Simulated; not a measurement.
# The cost of calculations on GeSiNH3O

GeSiNH3O (SMILES [H][Ge-]=[NH+][SiH]=O) has 7 atoms, and is taken here as neutral and with spin multiplicity 1. A run at the CCSD(T)/def2-TZVP level (165 basis functions) finished in 66 s, on 2 threads of an AMD EPYC 7R43 (Zen 3). Every run below took under five minutes.

Neighbour distances include: Ge–N 1.85 Å, Si–O 1.51 Å, Si–N 1.72 Å, Ge–H 1.66 Å. Single points, computed with an electronic-structure code. Each one ran with 2 threads of an AMD EPYC 7R43 (Zen 3).

| Method | Basis | Energy (hartree) | HOMO–LUMO gap (eV) | Wall time | Notes |
| --- | --- | --- | --- | --- | --- |
| r²SCAN-D4 | def2-SVP (93 functions) | −2497.73538 | 3.01 | 1.4 s | no search from other starts |
| HF | STO-3G (40 functions) | −2466.59713 | – | 0.30 s |  |

No ratio is drawn from the two times, since the runs differ in settings.

Another geometry was used too. Neighbour distances include: Ge–N 1.88 Å, Si–O 1.53 Å, Si–N 1.72 Å, Ge–H 1.60 Å. Single point, computed with an electronic-structure code. Settings: def2-TZVP (165 functions). CCSD(T) (16 frozen orbitals) took 66 s on 2 threads of an AMD EPYC 7R43 (Zen 3). Result: energy −2496.28374 hartree, correlation energy −0.83178 hartree.

The CCSD(T)/def2-TZVP run was launched with `dft run input.yaml --threads 2 --pin off --max-ram 4350MiB --events-out events.jsonl --progress --plain --runs-dir runs`.

Each time is the wall time of a single run on a host shared with other jobs, which makes it rough. The times of the program are those of a development build of December 2026. Unless noted, its times include a search for a lower state from other starts. Results belong to these settings; their convergence is not shown here.
